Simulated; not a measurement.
# CH7NSi2 at 2 levels of theory: results, times and hardware

CH7NSi2 has 11 atoms, and is taken here as neutral and with spin multiplicity 1. A run at the r²SCAN-D4/def2-SVP level (99 basis functions) finished in 2.4 s, on 2 threads of an Intel Xeon Platinum 8375C (Ice Lake). Every run below took under ten seconds.

Neighbour distances: Si–Si 2.21 Å, C–N 1.16 Å, Si–H 1.47 Å, N–H 1.01 Å. No bond of normal length joins CHN, Si2H4, H and H, which come within 0.79 Å. Single points, computed with an electronic-structure code. Each one ran with 2 threads of an Intel Xeon Platinum 8375C (Ice Lake).

| Method | Basis | Energy (hartree) | Wall time | Notes |
| --- | --- | --- | --- | --- |
| r²SCAN-D4 | def2-SVP (99 functions) | −675.51102 | 2.4 s | no search from other starts |
| HF | STO-3G (35 functions) | −666.17018 | 0.43 s |  |

No ratio is drawn from the two times, since the runs differ in settings.

The r²SCAN-D4/def2-SVP run was launched with `dft run input.yaml --threads 2 --pin off --max-ram 4350MiB --events-out events.jsonl --progress --plain --runs-dir runs`.

Times are wall-clock times, each measured once on a host shared with other jobs, which makes it rough. The program was a development build of December 2026, and later builds may differ in speed. Unless noted, its times include a search for a lower state from other starts. The results hold for the settings shown, and need not be converged.
